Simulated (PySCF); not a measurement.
# How long does PBE0 take for CH6BrGeP?

CH6BrGeP (SMILES [CH3][GeH]([PH2])[Br]) has 10 atoms, and is taken here as neutral and with spin multiplicity 1. An NMR calculation at the PBE0/pcSseg-1 level (153 basis functions) took 24 s in PySCF, on 1 thread of an Arm Neoverse V1.

Neighbour distances include: Ge–Br 2.31 Å, Ge–P 2.33 Å, Ge–C 1.99 Å, Ge–H 1.54 Å. NMR calculations, run with PySCF 2.14.0 (with in-house routines). Settings: density fitting. Hardware for each run: 1 thread of an Arm Neoverse V1.
- LDA (pcSseg-1, 153 functions; continuum solvent, chloroform): 10 s; mean C shielding 170.1 ppm, mean H shielding 28.75 ppm, HOMO–LUMO gap 5.15 eV
- PW91 (Sadlej pVTZ, 238 functions; also field gradients): 68 s; mean C shielding 184.3 ppm, mean H shielding 29.70 ppm, HOMO–LUMO gap 5.02 eV
- PBE0 (pcSseg-1, 153 functions; also field gradients): 24 s; mean C shielding 176.9 ppm, mean H shielding 29.59 ppm, HOMO–LUMO gap 7.31 eV

No ratio to LDA/pcSseg-1 is drawn for PBE0/pcSseg-1, since the runs differ in settings.

Each time is the wall time of a single run on a host shared with other jobs, which makes it rough. The results hold for the settings shown, and need not be converged.
